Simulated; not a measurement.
Si32C32H at 2 levels of theory: results, times and hardware

The system is a supercell of composition Si32C32H with a charge of +2 per cell. A run at the HSE06 level (65 atoms, 1×1×1 shifted k mesh) took 3.5 min, on 7 threads of an Arm Neoverse V2. Every run below took under five minutes.

Starting cell: 65 atoms, edges of 8.714 Å, angles of 90°, 10.18 Å³ per atom. Relaxation of the atoms, run with an electronic-structure code. Further output: populations. Settings: plane waves to 420 eV with PAW; a 1×1×1 shifted k mesh; spin-polarised; symmetry off. PBEsol took 97 s on 7 threads of an Arm Neoverse V2. Result: gap 0.07 eV, net moment 0.95 μB.

Cell: 65 atoms, edges of 8.714 Å, angles of 90°, 10.18 Å³ per atom. Its atoms' positions may differ from those above. Single point with forces, populations and analysis of states, computed with an electronic-structure code. Settings: plane waves to 420 eV with PAW; a 1×1×1 shifted k mesh; spin-polarised; symmetry off. HSE06 took 3.5 min on 7 threads of an Arm Neoverse V2. Result: largest force 0.515 eV/Å.

At one k point in this cell, the results of HSE06 may be off. The forces show that the atoms are well away from equilibrium.

The HSE06 run was launched with:
    dft run in.yaml --threads 7 --pin off --max-ram 13300MiB --runs-dir r --events-out ev --progress --plain

Times are wall-clock times, each measured once on a shared host, where other jobs can slow it. The times of the program are those of a development build of December 2026. With spin, its times can include a search for a lower state. Gaps lie between the cell's highest filled and lowest empty level on the k mesh. The 1×1×1 mesh is coarse, and a denser one would cost more. Results belong to these settings; their convergence is not shown here.
